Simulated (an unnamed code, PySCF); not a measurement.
# How long does CCSD(T) take for C6H6P2?

C6H6P2 (SMILES C=Cc1pcccp1) has 14 atoms, and is taken here as neutral and with spin multiplicity 1. A run at the CCSD(T)/def2-SVP level (150 basis functions) needed 26 s in the unnamed code, on 4 threads of an Arm Neoverse V2.

Neighbour distances: C–P 1.73 to 1.75 Å, C–C 1.34 to 1.47 Å, C–H 1.09 to 1.10 Å. Single points, computed with the unnamed code. Each one ran with 4 threads of an Arm Neoverse V2.

| Method | Basis | Energy (hartree) | Correlation energy (hartree) | Wall time | Notes |
| --- | --- | --- | --- | --- | --- |
| MP2 | def2-TZVPP (354 functions) | −913.46650 | −1.24628 | 14 s | 16 frozen orbitals |
| CCSD(T) | def2-SVP (150 functions) | −912.85466 | −1.12362 | 26 s | 16 frozen orbitals |

No ratio is drawn from the two times, since the runs differ in settings.

Another geometry was used too. Neighbour distances: C–P 1.73 to 1.75 Å, C–C 1.33 to 1.46 Å, C–H 1.08 to 1.09 Å. NMR calculation with field gradients and a triplet excitation, run with PySCF 2.14.0 (with in-house routines). Settings: pcSseg-1 (180 functions); density fitting; PBE0. Result: mean C shielding 29.7 ppm, mean H shielding 23.82 ppm, HOMO–LUMO gap 4.51 eV.

Neighbour distances: C–P 1.73 to 1.75 Å, C–C 1.33 to 1.46 Å, C–H 1.08 to 1.09 Å. Single point, computed with the unnamed code. Settings: def2-SVP (150 functions); no search from other starts. r²SCAN-D4 took 1.9 s on 4 threads of an Arm Neoverse V2. Result: energy −914.33821 hartree.

The CCSD(T)/def2-SVP run was launched with `dft run input.yaml --threads 4 --pin off --max-ram 7830MiB --events-out events.jsonl --progress --plain --runs-dir runs`.

Times are wall-clock times, each measured once on a host shared with other jobs, which makes it rough. The unnamed code was a development build of December 2026, and later builds may differ in speed. Unless noted, its times include a search for a lower state from other starts. Results belong to these settings; their convergence is not shown here.
